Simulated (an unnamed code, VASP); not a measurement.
# How long does HSE06 take for Ga3BSb4?

The system is a crystal of composition Ga3BSb4. A run at the HSE06 level (8 atoms, 4×4×4 k mesh) took 3.0 min in the unnamed code, on 4 threads of an Arm Neoverse V1.

Cell: 8 atoms, space group P-43m, edges of 5.915 Å, angles of 90°, 25.87 Å³ per atom. Single points with forces, stress and bands on a path, computed with the unnamed code. Settings: a 4×4×4 k mesh; no spin polarisation. Each one ran with 4 threads of an Arm Neoverse V1.
- PBE (plane waves to 420 eV with PAW): 15 s; gap 0.06 eV, pressure 1.8 GPa, largest force 0.165 eV/Å
- r²SCAN (plane waves to 500 eV with PAW): 8.4 s; gap 0.21 eV, pressure 0.0 GPa, largest force 0.000 eV/Å
- HSE06 (plane waves to 420 eV with PAW; also fields on a grid): 3.0 min; gap 0.57 eV, pressure −0.1 GPa, largest force 0.124 eV/Å

No ratio to PBE is drawn for r²SCAN or HSE06, since the runs differ in settings. From PBE to HSE06 the gap goes from 0.06 to 0.57 eV.

Starting cell: 8 atoms, space group P-43m, edges of 5.981 Å, angles of 90°, 26.74 Å³ per atom. Relaxation of cell and atoms, computed with VASP 6.6.1. Settings: plane waves to 550 eV with PAW (B, Ga_d, Sb); a 4×4×4 k mesh; no spin polarisation; r²SCAN. Result: relaxed volume 25.92 Å³/atom, gap 0.20 eV.

r²SCAN includes a first relaxation with PBE.

The HSE06 run was launched with `dft run input.yaml --threads 4 --pin off --max-ram 6451MiB --backend cpu --events-out ev --progress --plain --runs-dir out`.

Each time is the wall time of a single run on a shared host, where other jobs can slow it. The unnamed code was a development build of December 2026, and later builds may differ in speed. Gaps are read on the k mesh, which can miss the band edges. The results hold for the settings shown, and need not be converged.
